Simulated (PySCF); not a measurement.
# The cost of calculations on TiBSi2N3H10O3Cl2

TiBSi2N3H10O3Cl2 has 22 atoms, and is taken here as neutral and with spin multiplicity 1. An NMR calculation at the PBE0/pcSseg-1 level (310 basis functions) took 80 s in PySCF, on 1 thread of an AMD EPYC 9R45 (Zen 5).

Neighbour distances include: Ti–Cl 2.15 Å, Ti–Si 2.48 Å, Ti–N 1.90 Å, Si–O 1.63 Å. NMR calculations, run with PySCF 2.14.0 (with in-house routines). Settings: density fitting. Hardware for each run: 1 thread of an AMD EPYC 9R45 (Zen 5).
- BHandHLYP (cc-pVDZ, 263 functions; continuum solvent, water): 72 s; mean H shielding 27.63 ppm, HOMO–LUMO gap 6.46 eV
- PBE0 (pcSseg-1, 310 functions; also field gradients): 80 s; mean H shielding 27.53 ppm, HOMO–LUMO gap 3.85 eV

No ratio is drawn from the two times, since the runs differ in settings.

Each time is the wall time of a single run on a shared host, where other jobs can slow it. Results belong to these settings; their convergence is not shown here.
